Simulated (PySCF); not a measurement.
# Timings for C3H6NaS: M06-L, PBE0 and more

C3H6NaS has 11 atoms, and is taken here with a charge of +1 and with spin multiplicity 1. A run at the PBE0-D3(BJ)/def2-TZVP level (198 basis functions) took 7.9 s in PySCF, on 1 thread of an Arm Neoverse V2. Every run below took under a minute.

Neighbour distances: Na–S 2.71 Å, C–S 1.64 Å, C–C 1.49 Å, C–H 1.10 Å. Single points, run with PySCF 2.14.0 (with in-house routines). Settings: def2-TZVP (198 functions); density fitting. Each one ran with 1 thread of an Arm Neoverse V2.
- M06-L: 26 s; energy −678.26568 hartree, HOMO–LUMO gap 3.10 eV
- HF: 2.4 s; energy −676.37338 hartree, HOMO–LUMO gap 10.17 eV
- B97-2: 7.3 s; energy −678.27069 hartree, HOMO–LUMO gap 4.61 eV
- BHandHLYP: 6.9 s; energy −678.19627 hartree, HOMO–LUMO gap 7.07 eV
- PBE0-D3(BJ): 7.9 s; energy −677.90532 hartree, HOMO–LUMO gap 4.92 eV

No ratio to M06-L is drawn for B97-2, BHandHLYP or PBE0-D3(BJ), since the runs differ in settings.

Each time is the wall time of a single run on a host shared with other jobs, which makes it rough. The results hold for the settings shown, and need not be converged.
